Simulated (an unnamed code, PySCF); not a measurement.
# The cost of calculations on C4H8N2Si2

C4H8N2Si2 (SMILES C[SiH2]C([SiH3])(C#N)C#N) has 16 atoms, and is taken here as neutral and with spin multiplicity 1. An NMR calculation at the PBE0/pcSseg-1 level (190 basis functions) finished in PySCF, on 1 thread of an Arm Neoverse V1.

Neighbour distances include: Si–C 1.89 to 1.94 Å, C–N 1.15 Å, C–C 1.42 Å, Si–H 1.46 to 1.47 Å. Single points, computed with the unnamed code. Each one ran with 4 threads of an Arm Neoverse V1.
- r²SCAN-D4 (def2-SVP, 160 functions; no search from other starts): 2.9 s; energy −845.10011 hartree
- HF (STO-3G, 56 functions): 0.30 s; energy −832.96650 hartree

No cost ratio is given, since the runs differ in settings.

Neighbour distances include: Si–C 1.89 to 1.94 Å, C–N 1.15 Å, C–C 1.42 Å, Si–H 1.46 to 1.47 Å. NMR calculation with field gradients and fields on a grid, run with PySCF 2.14.0 (with in-house routines). Settings: pcSseg-1 (190 functions); density fitting; PBE0. Result: mean C shielding 130.3 ppm, mean H shielding 28.74 ppm, HOMO–LUMO gap 8.16 eV.

The r²SCAN-D4/def2-SVP run was launched with `dft run input.yaml --threads 4 --pin off --max-ram 7830MiB --events-out events.jsonl --progress --plain --runs-dir runs`.

Each time is the wall time of a single run on a shared host, where other jobs can slow it. The times of the unnamed code are those of a development build of December 2026. Unless noted, its times include a search for a lower state from other starts. The results hold for the settings shown, and need not be converged.
